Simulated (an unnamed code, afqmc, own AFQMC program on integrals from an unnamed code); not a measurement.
# Timings for GeSiH2: PBE, CCSD(T) and more

GeSiH2 has 4 atoms, and is taken here as neutral and with spin multiplicity 1. A run at the CCSD(T)/def2-QZVPP level (219 basis functions) finished in 7.5 s in the unnamed code, on one NVIDIA H100 GPU and 1 thread of an AMD EPYC 7R13 (Zen 3).

Neighbour distances: Ge–Si 2.34 Å, Si–H 1.50 Å. Single points, computed with the unnamed code.

| Method | Basis | Energy (hartree) | Correlation energy (hartree) | Wall time | Hardware | Notes |
| --- | --- | --- | --- | --- | --- | --- |
| PBE | cc-pVDZ (55 functions) | −2367.12398 | – | 10 s | 1 thread, Arm Neoverse V2 | unrestricted |
| r²SCAN | cc-pVDZ (55 functions) | −2367.54522 | – | 17 s | 1 thread, Arm Neoverse V2 | unrestricted |
| HF | cc-pVDZ (55 functions) | −2365.36279 | – | 6.5 s | 1 thread, Arm Neoverse V2 | unrestricted |
| B3LYP | cc-pVDZ (55 functions) | −2367.65779 | – | 8.5 s | 1 thread, Arm Neoverse V2 | unrestricted |
| PBE0 | cc-pVDZ (55 functions) | −2367.20097 | – | 6.5 s | 1 thread, Arm Neoverse V2 | unrestricted |
| ωB97M-V | cc-pVDZ (55 functions) | −2367.44303 | – | 47 s | 1 thread, Arm Neoverse V2 | unrestricted |
| B2PLYP | cc-pVDZ (55 functions) | −2367.03912 | – | 15 s | 1 thread, Arm Neoverse V2 | 19 frozen orbitals; unrestricted |
| MP2 | STO-3G (29 functions) | −2338.43504 | −0.05386 | 1.6 s | 1 thread, Arm Neoverse V2 | no frozen orbitals; unrestricted |
| RPA@PBE | cc-pVDZ (55 functions) | −2365.66038 | −0.33597 | 19 s | 1 thread, Arm Neoverse V2 | 19 frozen orbitals; unrestricted |
| CCSD(T) | cc-pVDZ (55 functions) | −2365.56690 | −0.21551 | 2.8 s | 1 thread, Arm Neoverse V2 | 19 frozen orbitals; also forces |
| CCSD(T) | def2-QZVPP (219 functions) | −2365.70727 | −0.26487 | 7.5 s | 1 × NVIDIA H100 + 1 thread, AMD EPYC 7R13 (Zen 3) | 19 frozen orbitals |
| CCSDT(Q) | cc-pVDZ (55 functions) | −2365.56903 | −0.21763 | 54 s | 1 thread, Arm Neoverse V2 | 19 frozen orbitals; no search from other starts; also forces |

No ratio to PBE/cc-pVDZ is drawn for the higher levels, because of different hardware or settings or searches for a lower state. ⟨S²⟩ of the unrestricted determinant reaches 1.00, against 0.00 for a pure spin state.

The geometry is the same as above. Single point, run with afqmc (an in-house AFQMC program). Settings: cc-pVDZ (55 functions); unrestricted; 10 correlated electrons; integrals made beforehand. AFQMC/HF (phaseless, with the HF trial state; statistical error 2.16 millihartree) result: energy −2365.56729 hartree.

Another geometry was used too. Neighbour distances: Ge–Si 2.25 Å, Si–H 1.49 Å. Single points, run with the unnamed code. Settings: cc-pVDZ (55 functions). Hardware for each run: 1 thread of an Arm Neoverse V2.

| Method | Energy (hartree) | Wall time | Notes |
| --- | --- | --- | --- |
| PBE | −2367.12440 | 8.5 s | unrestricted |
| SC-NEVPT2(4,7) | −2365.53170 | 5.5 s | frozen core; also forces |

No cost ratio is given, since the runs differ in settings.

The CCSD(T)/def2-QZVPP run was launched with `dft run in.yaml --threads 1 --pin off --events-out ev --progress --plain --max-ram 24576MiB --backend cuda --devices 0, --max-vram 18GiB`.

Each time is the wall time of a single run on a host shared with other jobs, which makes it rough. Other jobs may have used the GPU too. The unnamed code was a development build of December 2026, and later builds may differ in speed. Unless noted, its times include a search for a lower state from other starts. Results belong to these settings; their convergence is not shown here.
